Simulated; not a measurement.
The cost of calculations on CH4BFS

CH4BFS has 8 atoms, and is taken here as neutral and with spin multiplicity 1. A run at the CCSD(T)/def2-TZVPP level (191 basis functions) needed 65 s, on 2 threads of an Arm Neoverse V1. Every run below took under five minutes.

Neighbour distances include: C–S 1.89 Å, B–S 2.07 Å, C–F 1.35 Å, B–C 1.54 Å. Single points, computed with an electronic-structure code. Each run used 2 threads of an Arm Neoverse V1.

Method      Basis                       Energy (hartree)  Correlation energy (hartree)  HOMO–LUMO gap (eV)  Dipole (D)  Wall time  Notes
LDA         def2-TZVPP (191 functions)  −560.78190        –                             5.48                –           1.4 s
BLYP-D4     def2-TZVPP (191 functions)  −563.41516        –                             5.50                –           2.5 s
B97M-V      def2-TZVPP (191 functions)  −563.32205        –                             6.12                –           10 s
r²SCAN-D4   def2-TZVPP (191 functions)  −563.34090        –                             6.11                2.49        6.0 s      also forces
HSE06-D4    def2-TZVPP (191 functions)  −563.11935        –                             7.07                –           3.7 s
PBE0-D4     def2-TZVPP (191 functions)  −563.13531        –                             7.85                –           3.1 s
r²SCAN0-D4  def2-TZVPP (191 functions)  −563.31704        –                             8.23                –           5.5 s
PBE-QIDH    def2-TZVPP (191 functions)  −563.02078        –                             –                   –           6.0 s      8 frozen orbitals
MP2         def2-QZVPP (361 functions)  −562.67719        −0.76682                      –                   –           19 s       8 frozen orbitals
RPA@PBE     def2-TZVPP (191 functions)  −563.00792        −1.16573                      –                   –           4.8 s      8 frozen orbitals
CCSD(T)     def2-TZVPP (191 functions)  −562.66724        −0.77547                      –                   –           65 s       8 frozen orbitals

At the same numerical settings on the same kind of machine, PBE-QIDH/def2-TZVPP took about 4.4 times as long as LDA/def2-TZVPP, RPA@PBE/def2-TZVPP about 3.6 times and CCSD(T)/def2-TZVPP about 47 times. No ratio to LDA/def2-TZVPP is drawn for r²SCAN-D4/def2-TZVPP or MP2/def2-QZVPP, since the runs differ in settings.

The CCSD(T)/def2-TZVPP run was launched with:
    dft run in.yaml --threads 2 --pin off --events-out ev --progress --plain --max-ram 4352MiB

Times are wall-clock times, each measured once on a host shared with other jobs, which makes it rough. The program was a development build of December 2026, and later builds may differ in speed. Unless noted, its times include a search for a lower state from other starts. Results belong to these settings; their convergence is not shown here.
